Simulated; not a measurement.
ZrIr2: results and run times by method

The system is a crystal of composition ZrIr2. A run at the r²SCAN level (3 atoms, 12×12×12 k mesh) needed 22 s, on 1 thread of an Intel Xeon Platinum 8259CL (Cascade Lake).

Starting cell: 6 atoms, space group P6/mmm, edges of 3.532, 3.532 and 8.271 Å, angles of 90°, 90° and 120°, 14.89 Å³ per atom. Relaxation of cell and atoms, computed with an electronic-structure code. Settings: plane waves to 420 eV with PAW; a 5×5×2 k mesh; no spin polarisation. PBE took 68 s on 1 thread of an Intel Xeon Platinum 8259CL (Cascade Lake). Result: relaxed volume 22.57 Å³/atom, no gap.

Another cell: 3 atoms, space group P6/mmm, edges of 4.410, 4.410 and 3.070 Å, angles of 90°, 90° and 120°, 17.24 Å³ per atom. Single point with forces and stress, run with an electronic-structure code. Settings: plane waves to 500 eV with PAW; a 12×12×12 k mesh; no spin polarisation. r²SCAN took 22 s on 1 thread of an Intel Xeon Platinum 8259CL (Cascade Lake). Result: no gap, pressure −3.2 GPa.

The r²SCAN run was launched with:
    dft run input.yaml --threads 1 --pin off --max-ram 2560MiB --backend cpu --events-out ev --progress --plain --runs-dir out

Times are wall-clock times, each measured once on a host shared with other jobs, which makes it rough. The times of the program are those of a development build of December 2026. Results belong to these settings; their convergence is not shown here.
